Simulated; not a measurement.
AlSe3: results and run times by method

AlSe3 has 4 atoms, and is taken here as neutral and with spin multiplicity 4, which need not be its ground state. A run at the CCSD(T)/def2-SVP level (114 basis functions) needed 3.5 s, on one NVIDIA H100 GPU and 2 threads of an AMD EPYC 7R13 (Zen 3), building on an earlier run. Every run below took under five minutes.

Neighbour distances: Al–Se 2.28 to 2.32 Å. Single points, run with an electronic-structure code. Settings: unrestricted; no search from other starts.

Method     Basis                      Energy (hartree)  Correlation energy (hartree)  Wall time  Hardware                                            Notes
PBE-D4     def2-TZVP (181 functions)  −7445.95325       –                             8.0 s      2 threads, AMD EPYC 7R13 (Zen 3)                    started from an earlier run
r²SCAN-D4  def2-TZVP (181 functions)  −7447.10104       –                             28 s       2 threads, AMD EPYC 7R13 (Zen 3)                    started from an earlier run
HF         6-31G (94 functions)       −7440.41375       –                             8.5 s      2 threads, AMD EPYC 7R13 (Zen 3)
B3LYP-D4   6-31G (94 functions)       −7446.14302       –                             9.5 s      2 threads, AMD EPYC 7R13 (Zen 3)
BHLYP-D4   def2-TZVP (181 functions)  −7447.12534       –                             59 s       2 threads, AMD EPYC 7R13 (Zen 3)                    started from an earlier run
PBE0-D4    def2-TZVP (181 functions)  −7446.19383       –                             16 s       2 threads, AMD EPYC 7R13 (Zen 3)                    started from an earlier run
B2PLYP     def2-TZVP (181 functions)  −7445.89525       –                             83 s       2 threads, AMD EPYC 7R13 (Zen 3)                    32 frozen orbitals; started from an earlier run
MP2        def2-TZVP (181 functions)  −7442.33377       −0.78223                      28 s       2 threads, AMD EPYC 7R13 (Zen 3)                    32 frozen orbitals; started from an earlier run
CCSD(T)    def2-SVP (114 functions)   −7441.29959       −0.72558                      3.5 s      1 × NVIDIA H100 + 2 threads, AMD EPYC 7R13 (Zen 3)  32 frozen orbitals; started from an earlier run

No ratio to PBE-D4/def2-TZVP is drawn for the higher levels, because of different hardware or settings or a start from an earlier run.

The CCSD(T)/def2-SVP run was launched with:
    dft run in.yaml --threads 2 --pin off --events-out ev --progress --plain --max-ram 31744MiB --backend cuda --devices 0, --max-vram 18GiB

Times are wall-clock times, each measured once on a host shared with other jobs, which makes it rough. Other jobs may have used the GPU too. The program was a development build of December 2026, and later builds may differ in speed. The results hold for the settings shown, and need not be converged.
